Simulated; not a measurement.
# How long does CCSD(T) take for CH3Si2?

CH3Si2 (SMILES [Si]#C[SiH3]) has 6 atoms, and is taken here as neutral and with spin multiplicity 2. A run at the CCSD(T)/def2-TZVPP level (157 basis functions) took 65 s, on 2 threads of an Intel Xeon Platinum 8175M (Skylake).

Neighbour distances: Si–C 1.69 to 1.83 Å, Si–H 1.49 Å. Single points, run with an electronic-structure code. Settings: def2-TZVPP (157 functions); unrestricted. Each one ran with 2 threads of an Intel Xeon Platinum 8175M (Skylake).

| Method | Energy (hartree) | Correlation energy (hartree) | Wall time | Notes |
| --- | --- | --- | --- | --- |
| PBE-D4 | −618.43853 | – | 17 s |  |
| r²SCAN-D4 | −618.70981 | – | 33 s |  |
| B3LYP-D4 | −618.84353 | – | 19 s |  |
| PBE0-D4 | −618.49437 | – | 18 s |  |
| ωB97M-V | −618.72849 | – | 41 s |  |
| CCSD(T) | −617.80452 | −0.40561 | 65 s | 11 frozen orbitals |

No ratio to PBE-D4 is drawn for the higher levels, because of different settings or searches for a lower state. ⟨S²⟩ of the unrestricted determinant reaches 1.02, against 0.75 for a pure spin state. The T1 diagnostic reaches 0.052, so coupled cluster is less dependable here than usual.

The CCSD(T) run was launched with `dft run in.yaml --threads 2 --pin off --events-out ev --progress --plain --max-ram 4352MiB`.

Times are wall-clock times, each measured once on a shared host, where other jobs can slow it. The program was a development build of December 2026, and later builds may differ in speed. Unless noted, its times include a search for a lower state from other starts. Results belong to these settings; their convergence is not shown here.
